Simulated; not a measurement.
# How long does CCSD(T) take for SiH3O2?

SiH3O2 has 6 atoms, and is taken here with a charge of +1 and with spin multiplicity 1. A run at the CCSD(T)/def2-TZVPP level (146 basis functions) finished in 12 s, on 2 threads of an Arm Neoverse V2. Every run below took under a minute.

Neighbour distances: Si–O 1.49 to 1.78 Å, Si–H 1.47 Å, O–H 0.97 to 0.98 Å. Single points, run with an electronic-structure code. Settings: def2-TZVPP (146 functions). Each run used 2 threads of an Arm Neoverse V2.
- PBE-D4: 1.0 s; energy −441.23609 hartree
- r²SCAN-D4: 2.0 s; energy −441.43966 hartree
- B3LYP-D4: 1.2 s; energy −441.56488 hartree
- PBE0-D4: 1.3 s; energy −441.25447 hartree, HOMO–LUMO gap 7.18 eV
- ωB97M-V: 4.1 s; energy −441.47440 hartree
- CCSD(T) (7 frozen orbitals): 12 s; energy −440.84128 hartree, correlation energy −0.62393 hartree

With matching settings and hardware, r²SCAN-D4 took about 2.0 times as long as PBE-D4, ωB97M-V about 4.1 times and CCSD(T) about 12 times.

The CCSD(T) run was launched with `dft run in.yaml --threads 2 --pin off --events-out ev --progress --plain --max-ram 4352MiB`.

Each time is the wall time of a single run on a shared host, where other jobs can slow it. The program was a development build of December 2026, and later builds may differ in speed. Unless noted, its times include a search for a lower state from other starts. Results belong to these settings; their convergence is not shown here.
